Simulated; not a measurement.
# What PBEsol and HSE06 cost for NaZn47O47

The system is a supercell of composition NaZn47O47 with a charge of +2 per cell. A run at the HSE06 level (95 atoms, 1×1×1 shifted k mesh) finished in 85 s, on one NVIDIA GB200 GPU and 8 threads of an Arm Neoverse V2. Every run below took under five minutes.

Cell: 95 atoms, edges of 9.690, 11.189 and 10.429 Å, angles of 90°, 11.90 Å³ per atom. Single point with forces, populations and analysis of states, run with an electronic-structure code. Settings: plane waves to 420 eV with PAW; a 1×1×1 shifted k mesh; spin-polarised; symmetry off. HSE06 took 85 s on one NVIDIA GB200 GPU and 8 threads of an Arm Neoverse V2. Result: gap 0.31 eV, largest force 0.116 eV/Å, net moment 1.00 μB.

At one k point in this cell, the results of HSE06 may be off.

Starting cell: 95 atoms, edges of 9.690, 11.189 and 10.429 Å, angles of 90°, 11.90 Å³ per atom. Its atoms' positions may differ from those above. Relaxation of the atoms, run with an electronic-structure code. Further output: populations. Settings: plane waves to 420 eV with PAW; a 1×1×1 shifted k mesh; spin-polarised; symmetry off. PBEsol took 8.2 s on one NVIDIA GB200 GPU and 8 threads of an Arm Neoverse V2. Result: gap 0.03 eV, net moment 0.67 μB.

The HSE06 run was launched with `dft run in.yaml --threads 8 --pin off --max-ram 118750MiB --runs-dir r --events-out ev --progress --plain --backend cuda --devices 0, --max-vram 170GiB`.

Each time is the wall time of a single run on a host shared with other jobs, which makes it rough. Other jobs may have used the GPU too. The times of the program are those of a development build of December 2026. With spin, its times can include a search for a lower state. Gaps lie between the cell's highest filled and lowest empty level on the k mesh. The results hold for the settings shown, and need not be converged.
